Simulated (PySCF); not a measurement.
# C5H4NO at 4 levels of theory: results, times and hardware

C5H4NO (SMILES O=c1[c]ccc[nH]1) has 11 atoms, and is taken here as neutral and with spin multiplicity 2. A run at the PBE0-D3(BJ)/def2-TZVP level (241 basis functions) took 23 s in PySCF, on 1 thread of an Intel Xeon Platinum 8581C (Emerald Rapids).

Neighbour distances include: C–O 1.21 Å, C–N 1.36 to 1.41 Å, C–C 1.35 to 1.44 Å, N–H 1.02 Å. Single points, run with PySCF 2.14.0 (with in-house routines). Settings: def2-TZVP (241 functions); unrestricted; density fitting. Each one ran with 1 thread of an Intel Xeon Platinum 8581C (Emerald Rapids).

| Method | Energy (hartree) | Dipole (D) | Wall time |
| --- | --- | --- | --- |
| LDA | −320.23389 | 4.88 | 22 s |
| PBE-D3(BJ) | −322.58534 | 4.72 | 29 s |
| BHandHLYP | −322.76393 | 5.03 | 24 s |
| PBE0-D3(BJ) | −322.59234 | 4.86 | 23 s |

With matching settings and hardware, PBE0-D3(BJ) took about 0.80 times as long as PBE-D3(BJ). A ratio under one can come from fewer iterations or a quieter host.

Each time is the wall time of a single run on a host shared with other jobs, which makes it rough. Results belong to these settings; their convergence is not shown here.
